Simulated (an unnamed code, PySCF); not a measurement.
Timings for C5H7ClO: CCSD(T) and more

C5H7ClO (SMILES COC=CC=CCl) has 14 atoms, and is taken here as neutral and with spin multiplicity 1. A run at the CCSD(T)/def2-SVP level (137 basis functions) took 76 s in the unnamed code, on 2 threads of an Intel Xeon at 2.5 GHz (Skylake/Cascade Lake).

Neighbour distances: C–Cl 1.72 Å, C–O 1.35 to 1.41 Å, C–C 1.33 to 1.44 Å, C–H 1.08 to 1.10 Å. NMR calculations, computed with PySCF 2.14.0 (with in-house routines). Settings: pcSseg-1 (161 functions); density fitting. Each run used 1 thread of an Arm Neoverse V2.

Method  Mean C shielding (ppm)  Mean H shielding (ppm)  HOMO–LUMO gap (eV)
PBE     66.2                    26.52                   3.40
PBE0    69.2                    26.60                   5.30

Another geometry was used too. Neighbour distances: C–Cl 1.73 Å, C–O 1.34 to 1.41 Å, C–C 1.35 to 1.44 Å, C–H 1.09 to 1.10 Å. Single points, run with the unnamed code. Hardware for each run: 2 threads of an Intel Xeon at 2.5 GHz (Skylake/Cascade Lake).

Method   Basis                       Energy (hartree)  Correlation energy (hartree)  Wall time  Notes
MP2      def2-TZVPP (326 functions)  −729.07569        −1.23797                      37 s       11 frozen orbitals
CCSD(T)  def2-SVP (137 functions)    −728.45880        −1.08611                      76 s       11 frozen orbitals

No cost ratio is given, since the runs differ in settings.

Neighbour distances: C–Cl 1.72 Å, C–O 1.35 to 1.41 Å, C–C 1.33 to 1.44 Å, C–H 1.08 to 1.10 Å. Single point, computed with the unnamed code. Settings: def2-SVP (137 functions); no search from other starts. r²SCAN-D4 took 4.8 s on 2 threads of an Intel Xeon at 2.5 GHz (Skylake/Cascade Lake). Result: energy −729.58351 hartree, HOMO–LUMO gap 3.74 eV.

The CCSD(T)/def2-SVP run was launched with:
    dft run input.yaml --threads 2 --pin off --max-ram 5220MiB --events-out events.jsonl --progress --plain --runs-dir runs

Times are wall-clock times, each measured once on a host shared with other jobs, which makes it rough. The times of the unnamed code are those of a development build of December 2026. Unless noted, its times include a search for a lower state from other starts. Results belong to these settings; their convergence is not shown here.
